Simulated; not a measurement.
# The cost of calculations on BeZnSe2

The system is a periodic cell of composition BeZnSe2. A run at the HSE06 level (128 atoms, 1×1×1 k mesh) finished in 2.3 min, on one NVIDIA GB200 GPU and 8 threads of an Arm Neoverse V2. Every run below took under five minutes.

Cell: 128 atoms, space group P1, edges of 15.225 Å, angles of 60°, 19.49 Å³ per atom. Single point with forces, populations and analysis of states, computed with an electronic-structure code. Settings: plane waves to 420 eV with PAW; a 1×1×1 k mesh; no spin polarisation. HSE06 took 2.3 min on one NVIDIA GB200 GPU and 8 threads of an Arm Neoverse V2. Result: gap 3.50 eV, largest force 0.187 eV/Å.

Starting cell: 128 atoms, space group P1, edges of 15.220 Å, angles of 60°, 19.48 Å³ per atom. Relaxation of the atoms and part of the cell, run with an electronic-structure code. Further output: populations. Settings: plane waves to 420 eV with PAW; a 1×1×1 shifted k mesh; no spin polarisation. PBEsol took 9.0 s on one NVIDIA GB200 GPU and 8 threads of an Arm Neoverse V2. Result: relaxed volume 19.49 Å³/atom, gap 2.98 eV.

The HSE06 run was launched with `dft run in.yaml --threads 8 --pin off --max-ram 118750MiB --runs-dir r --events-out ev --progress --plain --backend cuda --devices 0, --max-vram 170GiB`.

Times are wall-clock times, each measured once on a shared host, where other jobs can slow it. Other jobs may have used the GPU too. The times of the program are those of a development build of December 2026. Gaps are read on the k mesh, which can miss the band edges. Results belong to these settings; their convergence is not shown here.
